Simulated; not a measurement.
# What r²SCAN and PBE0 cost for SiNH2SF

SiNH2SF (SMILES N[Si](F)=S) has 6 atoms, and is taken here as neutral and with spin multiplicity 3, which need not be its ground state. A run at the PBE0/def2-TZVPD level (184 basis functions) needed 37 s, on 1 thread of an Arm Neoverse V2.

Neighbour distances: Si–S 1.94 Å, Si–F 1.62 Å, Si–N 1.68 Å, N–H 1.01 Å. Single point, computed with an electronic-structure code. Settings: def2-TZVPD (184 functions); unrestricted. PBE0 took 37 s on 1 thread of an Arm Neoverse V2. Result: energy −843.11564 hartree.

Another geometry was used too. Neighbour distances: Si–S 1.97 Å, Si–F 1.60 Å, Si–N 1.69 Å, N–H 1.00 to 1.01 Å. Single point, run with an electronic-structure code. Settings: def2-SVP (74 functions); unrestricted; no search from other starts. r²SCAN-D4 took 8.4 s on 1 thread of an Arm Neoverse V2. Result: energy −842.96004 hartree.

The PBE0/def2-TZVPD run was launched with `dft run input.yaml --threads 1 --pin off --max-ram 2610MiB --events-out events.jsonl --progress --plain --runs-dir runs`.

Each time is the wall time of a single run on a shared host, where other jobs can slow it. The times of the program are those of a development build of December 2026. Unless noted, its times include a search for a lower state from other starts. Results belong to these settings; their convergence is not shown here.
